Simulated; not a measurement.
# CH4NTe: results and run times by method

CH4NTe has 7 atoms, and is taken here with a charge of +1 and with spin multiplicity 1. A run at the CCSD(T)/def2-TZVPP level (168 basis functions) needed 61 s, on 2 threads of an Arm Neoverse V1.

Neighbour distances include: N–Te 1.87 Å, C–Te 1.95 Å, Te–H 1.68 Å, N–H 1.03 Å. Single points, computed with an electronic-structure code. Settings: def2-TZVPP (168 functions); core potential. Each run used 2 threads of an Arm Neoverse V1.
- PBE-D4: 1.9 s; energy −362.74825 hartree
- r²SCAN-D4: 4.0 s; energy −362.91059 hartree
- B3LYP-D4: 2.4 s; energy −362.95249 hartree
- PBE0-D4: 2.3 s; energy −362.75100 hartree, HOMO–LUMO gap 2.85 eV
- ωB97M-V: 8.0 s; energy −362.76465 hartree
- CCSD(T) (6 frozen orbitals): 61 s; energy −362.09274 hartree, correlation energy −0.89780 hartree

With matching settings and hardware, r²SCAN-D4 took about 2.0 times as long as PBE-D4, ωB97M-V about 4.1 times and CCSD(T) about 31 times.

The CCSD(T) run was launched with `dft run in.yaml --threads 2 --pin off --events-out ev --progress --plain --max-ram 4352MiB`.

Times are wall-clock times, each measured once on a host shared with other jobs, which makes it rough. The times of the program are those of a development build of December 2026. Unless noted, its times include a search for a lower state from other starts. Results belong to these settings; their convergence is not shown here.
